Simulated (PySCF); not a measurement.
# SiP3H7 at 5 levels of theory: results, times and hardware

SiP3H7 (SMILES P[SiH](P)P) has 11 atoms, and is taken here as neutral and with spin multiplicity 1. An NMR calculation at the B3LYP/pcSseg-2 level (270 basis functions) needed 34 s in PySCF, on 1 thread of an Arm Neoverse V2.

Neighbour distances: Si–P 2.27 Å, P–H 1.43 Å, Si–H 1.50 Å. NMR calculations, run with PySCF 2.14.0 (with in-house routines). Settings: pcSseg-2 (270 functions); density fitting. Hardware for each run: 1 thread of an Arm Neoverse V2.
- B97-D: 36 s; mean H shielding 28.98 ppm, HOMO–LUMO gap 5.04 eV
- PBE: 35 s; mean H shielding 28.70 ppm, HOMO–LUMO gap 4.99 eV
- B3LYP: 34 s; mean H shielding 29.07 ppm, HOMO–LUMO gap 6.42 eV
- PBE0: 32 s; mean H shielding 28.86 ppm, HOMO–LUMO gap 6.84 eV
- mPW1PW91: 32 s; mean H shielding 28.93 ppm, HOMO–LUMO gap 6.86 eV

At the same numerical settings on the same kind of machine, PBE0 took about as long as PBE. No ratio to PBE is drawn for B3LYP, because of possibly different loads on the hosts.

Times are wall-clock times, each measured once on a shared host, where other jobs can slow it. Results belong to these settings; their convergence is not shown here.
